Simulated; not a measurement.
# CH6SSe: results and run times by method

CH6SSe (SMILES CS.[SeH2]) has 9 atoms, and is taken here as neutral and with spin multiplicity 1. A run at the CCSD(T)/def2-TZVPPD level (247 basis functions) finished in 2.9 min, on 4 threads of an Arm Neoverse V1.

Neighbour distances: C–S 1.81 Å, Se–H 1.47 to 1.48 Å, S–H 1.34 Å, C–H 1.09 Å. No bond of normal length joins CH4S and H2Se, which come within 2.59 Å. Single points, run with an electronic-structure code. Each one ran with 4 threads of an Arm Neoverse V1.

| Method | Basis | Energy (hartree) | Correlation energy (hartree) | HOMO–LUMO gap (eV) | Wall time | Notes |
| --- | --- | --- | --- | --- | --- | --- |
| PBE-D4 | def2-TZVPPD (247 functions) | −2840.89057 | – | – | 2.6 s |  |
| revPBE-D4 | def2-TZVPPD (247 functions) | −2841.21702 | – | – | 2.6 s |  |
| B97M-V | def2-TZVPPD (247 functions) | −2840.94314 | – | – | 12 s |  |
| r²SCAN-D4 | def2-TZVPPD (247 functions) | −2841.41534 | – | – | 5.5 s |  |
| HF | STO-3G (38 functions) | −2807.58758 | – | – | 0.15 s |  |
| B3LYP-D4 | def2-TZVPPD (247 functions) | −2841.55444 | – | – | 3.6 s |  |
| PBE0-D4 | def2-TZVPPD (247 functions) | −2841.00985 | – | 6.66 | 3.6 s |  |
| ωB97M-V | def2-TZVPPD (247 functions) | −2841.28464 | – | – | 11 s |  |
| B2PLYP | def2-TZVPPD (247 functions) | −2840.93283 | – | – | 7.0 s | 15 frozen orbitals |
| MP2 | def2-QZVPPD (438 functions) | −2839.80545 | −0.98946 | – | 23 s | 15 frozen orbitals |
| CCSD(T) | def2-TZVPPD (247 functions) | −2839.48965 | −0.73370 | – | 2.9 min | 15 frozen orbitals |

On like hardware and at like settings, ωB97M-V/def2-TZVPPD took about 4.1 times as long as PBE-D4/def2-TZVPPD, B2PLYP/def2-TZVPPD about 2.7 times and CCSD(T)/def2-TZVPPD about 67 times. No ratio to PBE-D4/def2-TZVPPD is drawn for MP2/def2-QZVPPD, since the runs differ in settings.

The CCSD(T)/def2-TZVPPD run was launched with `dft run in.yaml --threads 4 --pin off --events-out ev --progress --plain --max-ram 9574MiB`.

Each time is the wall time of a single run on a shared host, where other jobs can slow it. The times of the program are those of a development build of December 2026. Unless noted, its times include a search for a lower state from other starts. The results hold for the settings shown, and need not be converged.
